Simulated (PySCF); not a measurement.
# CH11Cl2F4N3OSi5: results and run times by method

CH11Cl2F4N3OSi5 (SMILES C[SiH](N[SiH](N[Si](F)(F)Cl)O[SiH3])N[Si](F)(F)Cl) has 27 atoms, and is taken here as neutral and with spin multiplicity 1. A run at the PBE0/def2-SVP level (307 basis functions) needed 76 s in PySCF, on 1 thread of an Arm Neoverse V1. Every run below took under five minutes.

Neighbour distances include: Si–Cl 1.96 to 1.97 Å, Si–F 1.60 Å, Si–O 1.60 to 1.63 Å, Si–N 1.69 to 1.75 Å. NMR calculation, run with PySCF 2.14.0 (with in-house routines). Settings: 6-31G* (274 functions); density fitting. mPW1PW91 took 2.6 min on 1 thread of an Arm Neoverse V1. Result: mean C shielding 189.9 ppm, mean H shielding 29.76 ppm, HOMO–LUMO gap 8.04 eV.

The geometry is the same as above. Single point, run with PySCF 2.14.0 (with in-house routines). Settings: def2-SVP (307 functions); density fitting. PBE0 took 76 s on 1 thread of an Arm Neoverse V1. Result: energy −3049.18901 hartree, HOMO–LUMO gap 8.07 eV, dipole 1.87 D.

Times are wall-clock times, each measured once on a shared host, where other jobs can slow it. The results hold for the settings shown, and need not be converged.
